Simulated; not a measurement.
# The cost of calculations on CHBCa

CHBCa (SMILES [B]1=[CH][Ca]1) has 4 atoms, and is taken here as neutral and with spin multiplicity 1. A run at the CCSD(T)/def2-TZVPP level (112 basis functions) finished in 11 s, on 1 thread of an Arm Neoverse V2. Every run below took under a minute.

Neighbour distances: Ca–C 2.34 Å, Ca–B 2.29 Å, B–C 1.39 Å, C–H 1.09 Å. Single points, computed with an electronic-structure code. Each one ran with 1 thread of an Arm Neoverse V2.

| Method | Basis | Energy (hartree) | Correlation energy (hartree) | HOMO–LUMO gap (eV) | Dipole (D) | Wall time | Notes |
| --- | --- | --- | --- | --- | --- | --- | --- |
| PBE0 | def2-TZVPD (119 functions) | −740.77317 | – | 2.92 | 8.99 | 2.9 s | also forces |
| CCSD(T) | def2-TZVPP (112 functions) | −740.28799 | −0.52281 | – | – | 11 s | 7 frozen orbitals |

No cost ratio is given, since the runs differ in settings.

Another geometry was used too. Neighbour distances: Ca–C 2.73 Å, Ca–B 2.13 Å, B–C 1.35 Å, C–H 1.08 Å. Single point, computed with an electronic-structure code. Settings: def2-SVP (57 functions); no search from other starts. r²SCAN-D4 took 1.3 s on 1 thread of an Arm Neoverse V2. Result: energy −740.78822 hartree, HOMO–LUMO gap 1.91 eV.

The CCSD(T)/def2-TZVPP run was launched with `dft run input.yaml --threads 1 --pin off --max-ram 2610MiB --events-out events.jsonl --progress --plain --runs-dir runs`.

Times are wall-clock times, each measured once on a host shared with other jobs, which makes it rough. The program was a development build of December 2026, and later builds may differ in speed. Unless noted, its times include a search for a lower state from other starts. Results belong to these settings; their convergence is not shown here.
